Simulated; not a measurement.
# The cost of calculations on BClF3

BClF3 has 5 atoms, and is taken here as neutral and with spin multiplicity 2. A geometry optimisation at the PBE0-D4/def2-SVP level (74 basis functions) took 2.6 min, on 2 threads of an Arm Neoverse V2. Every run below took under five minutes.

Neighbour distances at the start: B–Cl 1.75 Å, F–F 1.30 Å, B–F 1.30 Å. No bond of normal length joins BClF and F2, which come within 2.52 Å. Geometry optimisation, computed with an electronic-structure code. Settings: def2-SVP (74 functions); unrestricted. PBE0-D4 took 2.6 min on 2 threads of an Arm Neoverse V2. Result: energy −783.83909 hartree, dipole 0.65 D.

Neighbour distances at the start: B–Cl 1.75 Å, F–F 1.27 Å, B–F 1.30 Å. No bond of normal length joins BClF and F2, which come within 2.53 Å. Geometry optimisation, computed with an electronic-structure code. Settings: def2-SVP (74 functions); unrestricted. HF took 29 s on 1 thread of an AMD EPYC 9R45 (Zen 5). Result: energy −781.98455 hartree, dipole 0.48 D.

⟨S²⟩ of the unrestricted determinant reaches 1.76, against 0.75 for a pure spin state.

The PBE0-D4 run was launched with `dft run input.yaml --threads 2 --pin off --max-ram 3072MiB --backend cpu --events-out ev --progress --plain --runs-dir out`.

Each time is the wall time of a single run on a shared host, where other jobs can slow it. The times of the program are those of a development build of December 2026. Unless noted, its times include a search for a lower state from other starts. The results hold for the settings shown, and need not be converged.
